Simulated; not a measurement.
# C4H6BFSi at 2 levels of theory: results, times and hardware

C4H6BFSi (SMILES FB1C=CC=C1[SiH3]) has 13 atoms, and is taken here as neutral and with spin multiplicity 3, which need not be its ground state. A run at the CCSD(T)/def2-SVP level (132 basis functions) needed 49 s, on 2 threads of an Intel Xeon 6975P-C (Granite Rapids). Every run below took under a minute.

Neighbour distances include: Si–C 1.87 Å, B–F 1.34 Å, C–C 1.39 to 1.46 Å, B–C 1.54 to 1.56 Å. Single points, run with an electronic-structure code. Settings: unrestricted. Each one ran with 2 threads of an Intel Xeon 6975P-C (Granite Rapids).
- MP2 (def2-TZVPP, 312 functions; 11 frozen orbitals): 22 s; energy −569.18658 hartree, correlation energy −1.04838 hartree
- CCSD(T) (def2-SVP, 132 functions; 11 frozen orbitals): 49 s; energy −568.65260 hartree, correlation energy −0.93600 hartree

No cost ratio is given, since the runs differ in settings.

The CCSD(T)/def2-SVP run was launched with `dft run input.yaml --threads 2 --pin off --max-ram 5220MiB --events-out events.jsonl --progress --plain --runs-dir runs`.

Times are wall-clock times, each measured once on a shared host, where other jobs can slow it. The times of the program are those of a development build of December 2026. Unless noted, its times include a search for a lower state from other starts. Results belong to these settings; their convergence is not shown here.
